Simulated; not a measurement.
# Timings for CH3GeNO: PBE, CCSD(T) and more

CH3GeNO has 7 atoms, and is taken here with a charge of +1 and with spin multiplicity 2. A run at the CCSD(T)/def2-TZVPP level (183 basis functions) took 4.8 s, on one NVIDIA H100 GPU and 2 threads of an AMD EPYC 7R13 (Zen 3).

Neighbour distances: Ge–N 1.83 Å, C–O 1.17 Å, C–N 1.20 Å, Ge–H 1.53 Å. Single points, run with an electronic-structure code. Settings: unrestricted.

| Method | Basis | Energy (hartree) | Correlation energy (hartree) | Wall time | Hardware | Notes |
| --- | --- | --- | --- | --- | --- | --- |
| PBE-D4 | def2-TZVPP (183 functions) | −2246.09591 | – | 9.5 s | 2 threads, AMD EPYC 7R13 (Zen 3) |  |
| r²SCAN-D4 | def2-TZVPP (183 functions) | −2246.49740 | – | 24 s | 2 threads, AMD EPYC 7R13 (Zen 3) |  |
| B3LYP-D4 | def2-TZVPP (183 functions) | −2246.64217 | – | 15 s | 2 threads, AMD EPYC 7R13 (Zen 3) |  |
| PBE0-D4 | def2-TZVPP (183 functions) | −2246.13632 | – | 16 s | 2 threads, AMD EPYC 7R13 (Zen 3) |  |
| ωB97M-V | def2-TZVPP (183 functions) | −2246.40891 | – | 34 s | 2 threads, AMD EPYC 7R13 (Zen 3) |  |
| B2PLYP | def2-TZVPP (183 functions) | −2246.09327 | – | 20 s | 2 threads, AMD EPYC 7R13 (Zen 3) | 12 frozen orbitals |
| MP2 | def2-QZVPP (350 functions) | −2245.14373 | −1.05757 | 7.0 s | 1 × NVIDIA H100 + 2 threads, AMD EPYC 7R13 (Zen 3) | 12 frozen orbitals |
| CCSD(T) | def2-TZVPP (183 functions) | −2244.86421 | −0.82815 | 4.8 s | 1 × NVIDIA H100 + 2 threads, AMD EPYC 7R13 (Zen 3) | 12 frozen orbitals |

No ratio to PBE-D4/def2-TZVPP is drawn for the higher levels, because of different hardware or settings or searches for a lower state. ⟨S²⟩ of the unrestricted determinant reaches 0.91, against 0.75 for a pure spin state.

The CCSD(T)/def2-TZVPP run was launched with `dft run in.yaml --threads 2 --pin off --events-out ev --progress --plain --max-ram 22528MiB --backend cuda --devices 0, --max-vram 18GiB`.

Each time is the wall time of a single run on a host shared with other jobs, which makes it rough. Other jobs may have used the GPU too. The program was a development build of December 2026, and later builds may differ in speed. Unless noted, its times include a search for a lower state from other starts. The results hold for the settings shown, and need not be converged.
